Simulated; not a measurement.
Timings for BH2Se: PBE, CCSD(T) and more

BH2Se has 4 atoms, and is taken here as neutral and with spin multiplicity 2. A run at the CCSD(T)/def2-TZVPP level (107 basis functions) took 8.5 s, on 2 threads of an Arm Neoverse V1. Every run below took under ten seconds.

Neighbour distances: B–Se 1.86 Å, B–H 1.20 Å. Single points, computed with an electronic-structure code. Settings: def2-TZVPP (107 functions); unrestricted. Each one ran with 2 threads of an Arm Neoverse V1.

Method     Energy (hartree)  Correlation energy (hartree)  Wall time  Notes
PBE-D4     −2427.18368       –                             1.4 s
r²SCAN-D4  −2427.56041       –                             3.3 s
B3LYP-D4   −2427.63756       –                             1.8 s
PBE0-D4    −2427.26823       –                             1.8 s
ωB97M-V    −2427.43561       –                             7.0 s
CCSD(T)    −2426.08289       −0.38436                      8.5 s      10 frozen orbitals

No ratio to PBE-D4 is drawn for the higher levels, because of different settings or searches for a lower state.

The CCSD(T) run was launched with:
    dft run in.yaml --threads 2 --pin off --events-out ev --progress --plain --max-ram 4352MiB

Each time is the wall time of a single run on a shared host, where other jobs can slow it. The program was a development build of December 2026, and later builds may differ in speed. Unless noted, its times include a search for a lower state from other starts. Results belong to these settings; their convergence is not shown here.
